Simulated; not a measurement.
# Ti6Ir8O12: results and run times by method

The system is an interface cell of composition Ti6Ir8O12. A relaxation of the atoms at the r²SCAN+rVV10 level (26 atoms, 10×10×1 k mesh) needed 8.7 min, on 6 threads of an Intel Xeon 6975P-C (Granite Rapids).

Starting cell: 26 atoms, edges of 3.774, 3.774 and 32.625 Å, angles of 90°. Relaxation of the atoms, computed with an electronic-structure code. Further output: fields on a grid. Settings: plane waves to 500 eV with PAW (an earlier set); a 10×10×1 k mesh; no spin polarisation. r²SCAN+rVV10 took 8.7 min on 6 threads of an Intel Xeon 6975P-C (Granite Rapids). Result: no gap.

Another structure of this composition, at the start: 26 atoms, edges of 3.811, 3.811 and 32.806 Å, angles of 90°. Relaxation of the atoms, computed with an electronic-structure code. Further output: fields on a grid. Settings: plane waves to 420 eV with PAW (an earlier set); a 10×10×1 k mesh; no spin polarisation. PBE took 13 min on 4 threads of an Arm Neoverse V1. Result: no gap.

The r²SCAN+rVV10 run was launched with `dft run input.yaml --threads 6 --pin off --max-ram 17408MiB --backend cpu --events-out ev --progress --plain --runs-dir out`.

Times are wall-clock times, each measured once on a shared host, where other jobs can slow it. The program was a development build of December 2026, and later builds may differ in speed. The results hold for the settings shown, and need not be converged.
